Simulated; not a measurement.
# What PBE and HSE06 cost for Si24SbO46

The system is a supercell of composition Si24SbO46 with a charge of +2 per cell. A run at the HSE06 level (71 atoms, 1×1×1 shifted k mesh) needed 90 s, on one NVIDIA H100 GPU and 2 threads of an AMD EPYC 7R13 (Zen 3).

Cell: 71 atoms, edges of 9.902, 9.902 and 10.886 Å, angles of 90°, 90° and 120°, 13.02 Å³ per atom. Single points with forces, populations and analysis of states, run with an electronic-structure code. Settings: a 1×1×1 shifted k mesh; spin-polarised; symmetry off.

| Method | Basis | Gap (eV) | Largest force (eV/Å) | Net moment (μB) | Wall time | Hardware |
| --- | --- | --- | --- | --- | --- | --- |
| PBE | PAW, 420 eV | 0.78 | 0.155 | 1.00 | 6.9 s | 1 × NVIDIA H100 + 4 threads, AMD EPYC 7R13 (Zen 3) |
| r²SCAN | PAW, 500 eV | 1.32 | 0.339 | 1.00 | 12 s | 1 × NVIDIA H100 + 4 threads, AMD EPYC 7R13 (Zen 3) |
| HSE06 | PAW, 420 eV | 1.92 | 0.499 | 1.00 | 90 s | 1 × NVIDIA H100 + 2 threads, AMD EPYC 7R13 (Zen 3) |

No ratio to PBE is drawn for r²SCAN or HSE06, since the runs differ in hardware or settings. The gap is 1.14 eV wider with HSE06 than with PBE.

The HSE06 run was launched with `dft run in.yaml --threads 2 --pin off --max-ram 30400MiB --runs-dir r --events-out ev --progress --plain --backend cuda --devices 0, --max-vram 18GiB`.

Times are wall-clock times, each measured once on a shared host, where other jobs can slow it. Other jobs may have used the GPU too. The times of the program are those of a development build of December 2026. With spin, its times can include a search for a lower state. Gaps lie between the cell's highest filled and lowest empty level on the k mesh. The 1×1×1 mesh is coarse, and a denser one would cost more. Results belong to these settings; their convergence is not shown here.
